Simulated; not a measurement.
Cs5 at 10 levels of theory: results, times and hardware

Cs5 has 5 atoms, and is taken here with a charge of +1 and with spin multiplicity 3, which need not be its ground state. A run at the RPA@PBE/def2-TZVP level (145 basis functions) needed 9.5 s, on 4 threads of an Arm Neoverse V2, building on an earlier run. Every run below took under a minute.

Neighbour distances: Cs–Cs 5.16 to 5.70 Å. Single points, computed with an electronic-structure code. Settings: def2-TZVP (145 functions); unrestricted; no search from other starts; core potential; started from an earlier run. Each one ran with 4 threads of an Arm Neoverse V2.

Method    Energy (hartree)  Correlation energy (hartree)  Wall time  Notes
LDA       −100.29976        –                             3.0 s
PBE       −100.67781        –                             6.5 s
B97M-V    −100.71122        –                             36 s
r²SCAN    −100.68185        –                             18 s
LC-ωPBE   −100.73545        –                             20 s
PBE0      −100.63890        –                             8.0 s
r²SCANh   −100.64795        –                             21 s
PBE-QIDH  −100.32832        –                             17 s       no frozen orbitals
MP2       −99.72063         −0.53340                      4.1 s      no frozen orbitals
RPA@PBE   −100.01016        −0.84810                      9.5 s      no frozen orbitals

No ratio to PBE is drawn for the higher levels, because of a start from an earlier run. ⟨S²⟩ of the unrestricted determinant reaches 2.39, against 2.00 for a pure spin state.

The RPA@PBE run was launched with:
    dft run in.yaml --threads 4 --pin off --events-out ev --progress --plain --max-ram 3916MiB

Times are wall-clock times, each measured once on a host shared with other jobs, which makes it rough. The times of the program are those of a development build of December 2026. Results belong to these settings; their convergence is not shown here.
